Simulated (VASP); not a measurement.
# Ca2VN2 at 2 levels of theory: results, times and hardware

The system is a crystal of composition Ca2VN2. A run at the HSE06 level (5 atoms, 3×3×3 k mesh) took 59 min in VASP, with 1 MPI rank on an Intel Xeon.

Cell: 5 atoms, space group I4/mmm, edges of 3.598, 3.598 and 6.845 Å, angles of 74.8°, 74.8° and 90°, 16.45 Å³ per atom. Single point with forces, stress and populations, computed with VASP 6.6.1. Settings: plane waves to 520 eV with PAW (Ca_sv, N, V_sv); a 3×3×3 k mesh; spin-polarised. HSE06 took 59 min with 1 MPI rank on an Intel Xeon. Result: gap 0.90 eV, pressure −1.7 GPa, largest force 0.704 eV/Å, net moment 1.00 μB.

The forces show that the atoms are well away from equilibrium. The time of HSE06 includes a first step with PBE, which took 30 s.

Another cell: 5 atoms, space group I4/mmm, edges of 3.612, 3.612 and 6.673 Å, angles of 74.3°, 74.3° and 90°, 16.09 Å³ per atom. Single point with forces, stress and populations, computed with VASP 6.6.1. Settings: plane waves to 520 eV with PAW (Ca_sv, N, V_sv); a 3×3×2 k mesh; spin-polarised; symmetry off. PBE0 took 18 min with 4 MPI ranks on an AMD EPYC 7R13 (Zen 3). Result: no gap, pressure 3.9 GPa, largest force 1.271 eV/Å, net moment 1.22 μB.

The forces show that the atoms are well away from equilibrium. The time of PBE0 includes a first step with PBE, which took 35 s. A busy host probably lengthened the run of PBE0.

Each step of the HSE06 run was launched with `mpirun -np 1 vasp_std > vasp.out`.

Times are wall-clock times, each measured once on a shared host, where other jobs can slow it. Gaps are read on the k mesh, which can miss the band edges. The 3×3×2 mesh is coarse, and a denser one would cost more. The results hold for the settings shown, and need not be converged.
